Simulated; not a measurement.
# CHInN: results and run times by method

CHInN (SMILES N#[C][InH]) has 4 atoms, and is taken here as neutral and with spin multiplicity 2. A run at the r²SCAN-D4/def2-SVP level (59 basis functions) needed 2.9 s, on 1 thread of an Arm Neoverse V1. Every run below took under ten seconds.

Neighbour distances: In–C 2.39 Å, C–N 1.15 Å, In–H 2.12 Å. Single points, computed with an electronic-structure code. Settings: unrestricted. Each one ran with 1 thread of an Arm Neoverse V1.

| Method | Basis | Energy (hartree) | Wall time | Notes |
| --- | --- | --- | --- | --- |
| r²SCAN-D4 | def2-SVP (59 functions) | −283.45112 | 2.9 s | no search from other starts; core potential |
| HF | STO-3G (38 functions) | −5774.49614 | 1.3 s |  |

No cost ratio is given, since the runs differ in settings.

The r²SCAN-D4/def2-SVP run was launched with `dft run input.yaml --threads 1 --pin off --max-ram 2610MiB --events-out events.jsonl --progress --plain --runs-dir runs`.

Each time is the wall time of a single run on a shared host, where other jobs can slow it. The times of the program are those of a development build of December 2026. Unless noted, its times include a search for a lower state from other starts. The results hold for the settings shown, and need not be converged.
